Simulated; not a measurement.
# C5H3BFN at 2 levels of theory: results, times and hardware

C5H3BFN (SMILES N#CC1=CC(F)=CB1) has 11 atoms, and is taken here as neutral and with spin multiplicity 1. A run at the r²SCAN-D4/def2-SVP level (127 basis functions) finished in 2.9 s, on 2 threads of an Arm Neoverse V2.

Neighbour distances include: C–F 1.33 Å, C–N 1.15 Å, C–C 1.34 to 1.48 Å, B–C 1.55 to 1.61 Å. Single points, run with an electronic-structure code. Each run used 2 threads of an Arm Neoverse V2.

| Method | Basis | Energy (hartree) | HOMO–LUMO gap (eV) | Wall time | Notes |
| --- | --- | --- | --- | --- | --- |
| r²SCAN-D4 | def2-SVP (127 functions) | −371.21956 | 1.84 | 2.9 s | no search from other starts |
| HF | STO-3G (43 functions) | −364.83746 | – | 0.24 s |  |

No ratio is drawn from the two times, since the runs differ in settings.

The r²SCAN-D4/def2-SVP run was launched with `dft run input.yaml --threads 2 --pin off --max-ram 5220MiB --events-out events.jsonl --progress --plain --runs-dir runs`.

Each time is the wall time of a single run on a host shared with other jobs, which makes it rough. The times of the program are those of a development build of December 2026. Unless noted, its times include a search for a lower state from other starts. The results hold for the settings shown, and need not be converged.
